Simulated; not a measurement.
# Timings for C2H5AlBrCl: LDA and r²SCAN0

C2H5AlBrCl (SMILES C[CH2][Al]([Cl])[Br]) has 10 atoms, and is taken here as neutral and with spin multiplicity 3, which need not be its ground state. A run at the r²SCAN0/pcseg-2 level (241 basis functions) finished in 65 s, on 4 threads of an Arm Neoverse N1. Every run below took under five minutes.

Neighbour distances include: Al–Br 2.25 Å, Al–Cl 2.09 Å, Al–C 1.94 Å, C–C 1.53 Å. Single point with forces, computed with an electronic-structure code. Settings: pcseg-2 (241 functions); unrestricted. r²SCAN0 took 65 s on 4 threads of an Arm Neoverse N1. Result: energy −3355.91413 hartree, dipole 6.03 D.

Another geometry was used too. Neighbour distances include: Al–Br 2.26 Å, Al–Cl 2.18 Å, Al–C 2.03 Å, C–C 1.44 Å. The geometry need not be a minimum. Single point, run with an electronic-structure code. Settings: def2-TZVPP (264 functions); unrestricted. LDA took 26 s on 4 threads of an Arm Neoverse N1. Result: energy −3349.10105 hartree.

The r²SCAN0/pcseg-2 run was launched with `dft run in.yaml --threads 4 --pin off --events-out ev --progress --plain --max-ram 10444MiB`.

Times are wall-clock times, each measured once on a shared host, where other jobs can slow it. The times of the program are those of a development build of December 2026. Unless noted, its times include a search for a lower state from other starts. The results hold for the settings shown, and need not be converged.
